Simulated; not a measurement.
# What HF and r²SCAN cost for GaSiOF2

GaSiOF2 (SMILES [F][Ga]([F])[O][Si]) has 5 atoms, and is taken here as neutral and with spin multiplicity 2. A run at the r²SCAN-D4/def2-SVP level (92 basis functions) finished in 2.1 s, on 2 threads of an Intel Xeon Platinum 8488C (Sapphire Rapids). Every run below took under ten seconds.

Neighbour distances: Ga–F 1.87 to 1.91 Å, Ga–O 2.21 Å, Si–O 1.51 Å. Single points, computed with an electronic-structure code. Settings: unrestricted. Each one ran with 2 threads of an Intel Xeon Platinum 8488C (Sapphire Rapids).
- r²SCAN-D4 (def2-SVP, 92 functions; no search from other starts): 2.1 s; energy −2488.61087 hartree
- HF (STO-3G, 42 functions): 3.3 s; energy −2456.41904 hartree

No ratio is drawn from the two times, since the runs differ in settings.

The r²SCAN-D4/def2-SVP run was launched with `dft run input.yaml --threads 2 --pin off --max-ram 4350MiB --events-out events.jsonl --progress --plain --runs-dir runs`.

Times are wall-clock times, each measured once on a shared host, where other jobs can slow it. The program was a development build of December 2026, and later builds may differ in speed. Unless noted, its times include a search for a lower state from other starts. The results hold for the settings shown, and need not be converged.
